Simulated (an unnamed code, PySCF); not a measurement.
# What SVWN5 and CCSD(T) cost for C2H6Al

C2H6Al (SMILES [CH2][AlH][CH3]) has 9 atoms, and is taken here as neutral and with spin multiplicity 2.

Neighbour distances: Al–C 1.93 to 1.95 Å, Al–H 1.59 Å, C–H 1.09 to 1.10 Å. Single points, run with PySCF 2.14.0. Settings: unrestricted.

| Method | Basis | Energy (hartree) | Correlation energy (hartree) | Dipole (D) | Wall time | Hardware | Notes |
| --- | --- | --- | --- | --- | --- | --- | --- |
| SVWN5 | def2-SVPD (112 functions) | −320.21621 | – | 0.85 | 35 s | 1 thread, Arm Neoverse V2 | also forces |
| r²SCAN | def2-TZVP (135 functions) | −322.14836 | – | 0.81 | 2.9 min | 1 thread, Arm Neoverse V2 | also forces |
| HF | def2-SVP (76 functions) | −320.97233 | – | 0.69 | 3.3 s | 1 thread, Arm Neoverse V2 | also forces |
| B3LYP | 6-31G* (61 functions) | −322.19774 | – | 0.89 | 23 s | 1 thread, Arm Neoverse V2 | Cartesian functions; also forces |
| PBE0 | def2-SVP (76 functions) | −321.83493 | – | 0.82 | 28 s | 1 thread, Arm Neoverse V2 | also forces |
| CCSD(T) | 6-31+G* (70 functions) | −321.43196 | −0.34171 | – | 26 s | 1 thread, Intel Xeon Platinum 8259CL (Cascade Lake) | 7 frozen orbitals |

On like hardware and at like settings, PBE0/def2-SVP took about 8.5 times as long as HF/def2-SVP. No ratio to HF/def2-SVP is drawn for B3LYP/6-31G* or CCSD(T)/6-31+G*, since the runs differ in hardware or settings.

Another geometry was used too. Neighbour distances: Al–C 1.94 to 1.96 Å, Al–H 1.59 Å, C–H 1.10 Å. Single points, computed with the unnamed code. Settings: unrestricted. Each run used 1 thread of an Arm Neoverse V2.

| Method | Basis | Energy (hartree) | Correlation energy (hartree) | Dipole (D) | Notes |
| --- | --- | --- | --- | --- | --- |
| PBE0 | def2-TZVPD (171 functions) | −322.00766 | – | 0.73 | also forces |
| MP2 | def2-TZVPP (188 functions) | −321.54988 | −0.40497 | – | 7 frozen orbitals |
| CCSD(T) | def2-SVP (76 functions) | −321.35525 | −0.38310 | – | 7 frozen orbitals |

No ratio to PBE0/def2-TZVPD is drawn for MP2/def2-TZVPP or CCSD(T)/def2-SVP, since the runs differ in settings.

The CCSD(T)/def2-SVP run was launched with `dft run input.yaml --threads 1 --pin off --max-ram 2610MiB --events-out events.jsonl --progress --plain --runs-dir runs`.

Times are wall-clock times, each measured once on a shared host, where other jobs can slow it. The results hold for the settings shown, and need not be converged.
